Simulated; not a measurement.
# MnZn3: results and run times by method

The system is a crystal of composition MnZn3. A relaxation of cell and atoms at the r²SCAN level (4 atoms, 12×12×12 k mesh) finished in 5.1 min, on 1 thread of an Arm Neoverse V2. Every run below took under ten minutes.

Starting cell: 4 atoms, space group Pm-3m, edges of 3.860 Å, angles of 90°, 14.38 Å³ per atom. Relaxations of cell and atoms, computed with an electronic-structure code. Further output: populations. Settings: spin-polarised.

| Method | Basis | k mesh | Relaxed volume (Å³/atom) | Gap (eV) | Net moment (μB) | Wall time | Hardware | Notes |
| --- | --- | --- | --- | --- | --- | --- | --- | --- |
| PBE | PAW, 420 eV | 12×12×12 | 13.88 | none | 2.69 | 71 s | 1 thread, Intel Xeon 6975P-C (Granite Rapids) |  |
| PBEsol | PAW, 420 eV | 6×6×6 | 12.93 | none | 2.25 | 30 s | 1 thread, Arm Neoverse V2 |  |
| r²SCAN | PAW, 500 eV | 12×12×12 | 13.85 | none | 3.30 | 5.1 min | 1 thread, Arm Neoverse V2 | also fields on a grid |

No ratio to PBE is drawn for r²SCAN, since the runs differ in hardware and settings.

The r²SCAN run was launched with `dft run input.yaml --threads 1 --pin off --max-ram 2560MiB --backend cpu --events-out ev --progress --plain --runs-dir out`.

Times are wall-clock times, each measured once on a host shared with other jobs, which makes it rough. The program was a development build of December 2026, and later builds may differ in speed. With spin, its times can include a search for a lower state. Some runs may not have reached the lowest state. Results belong to these settings; their convergence is not shown here.
